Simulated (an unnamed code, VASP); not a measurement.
# How long does r²SCAN take for TiTaSb3?

The system is a crystal of composition TiTaSb3. A relaxation of cell and atoms at the r²SCAN+rVV10 level (10 atoms, 4×4×4 k mesh) finished in 3.0 min in the unnamed code, on 4 threads of an Arm Neoverse V2.

Starting cell: 10 atoms, space group R3c, edges of 7.463 Å, angles of 52.5°, 24.22 Å³ per atom. Relaxation of cell and atoms, computed with the unnamed code. Settings: plane waves to 500 eV with PAW; a 4×4×4 k mesh; no spin polarisation. r²SCAN+rVV10 took 3.0 min on 4 threads of an Arm Neoverse V2. Result: relaxed volume 24.88 Å³/atom, no gap.

The cell is the same as at the start above. Single point with forces and stress, computed with VASP 6.6.1. Settings: plane waves to 500 eV with PAW (Sb, Ta_pv, Ti_sv); a 4×4×4 k mesh; no spin polarisation; PBEsol. Result: no gap, pressure 0.1 GPa, largest force 0.010 eV/Å.

The r²SCAN+rVV10 run was launched with `dft run input.yaml --threads 4 --pin off --max-ram 4608MiB --backend cpu --events-out ev --progress --plain --runs-dir out`.

Each time is the wall time of a single run on a host shared with other jobs, which makes it rough. The unnamed code was a development build of December 2026, and later builds may differ in speed. The results hold for the settings shown, and need not be converged.
